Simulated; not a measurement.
# SiN2H8Cl2: results and run times by method

SiN2H8Cl2 has 13 atoms, and is taken here as neutral and with spin multiplicity 1. A run at the CCSD(T)/def2-TZVPP level (300 basis functions) finished in 4.0 min, on 8 threads of an Intel Xeon at 2.5 GHz.

Neighbour distances: Si–Cl 2.10 to 2.16 Å, Si–N 1.75 Å, Si–H 1.49 to 1.68 Å, N–H 1.01 to 1.24 Å. No bond of normal length joins SiNH4Cl2 and NH4, which come within 1.06 Å. The geometry comes from a search for a transition state. Single points, computed with an electronic-structure code. Each one ran with 8 threads of an Intel Xeon at 2.5 GHz.

| Method | Basis | Energy (hartree) | Correlation energy (hartree) | HOMO–LUMO gap (eV) | Wall time | Notes |
| --- | --- | --- | --- | --- | --- | --- |
| LDA | def2-TZVPP (300 functions) | −1319.29397 | – | – | 2.5 s |  |
| PBE-D4 | def2-TZVPP (300 functions) | −1323.71441 | – | – | 3.4 s |  |
| B97M-V | def2-TZVPP (300 functions) | −1324.04140 | – | – | 11 s |  |
| r²SCAN-D4 | def2-TZVPP (300 functions) | −1324.22739 | – | – | 5.5 s |  |
| HF | STO-3G (45 functions) | −1306.86209 | – | – | 0.35 s |  |
| B3LYP-D4 | def2-TZVPP (300 functions) | −1324.44433 | – | – | 4.8 s |  |
| PBE0-D4 | def2-TZVPP (300 functions) | −1323.82454 | – | 7.09 | 5.5 s |  |
| ωB97M-V | def2-TZVPP (300 functions) | −1324.24136 | – | – | 11 s |  |
| PBE-QIDH | def2-TZVPP (300 functions) | −1323.55183 | – | – | 9.6 s | 17 frozen orbitals |
| MP2 | def2-QZVPP (564 functions) | −1322.75119 | −1.09236 | – | 43 s | 17 frozen orbitals |
| RPA@PBE | def2-TZVPP (300 functions) | −1323.21646 | −1.66408 | – | 8.0 s | 17 frozen orbitals |
| CCSD(T) | def2-TZVPP (300 functions) | −1322.72964 | −1.11147 | – | 4.0 min | 17 frozen orbitals |

At the same numerical settings on the same kind of machine, PBE-QIDH/def2-TZVPP took about 2.8 times as long as PBE-D4/def2-TZVPP, RPA@PBE/def2-TZVPP about 2.3 times and CCSD(T)/def2-TZVPP about 71 times. No ratio to PBE-D4/def2-TZVPP is drawn for MP2/def2-QZVPP, since the runs differ in settings.

The CCSD(T)/def2-TZVPP run was launched with `dft run in.yaml --threads 8 --pin off --events-out ev --progress --plain --max-ram 19148MiB`.

Times are wall-clock times, each measured once on a shared host, where other jobs can slow it. The times of the program are those of a development build of December 2026. Unless noted, its times include a search for a lower state from other starts. The results hold for the settings shown, and need not be converged.
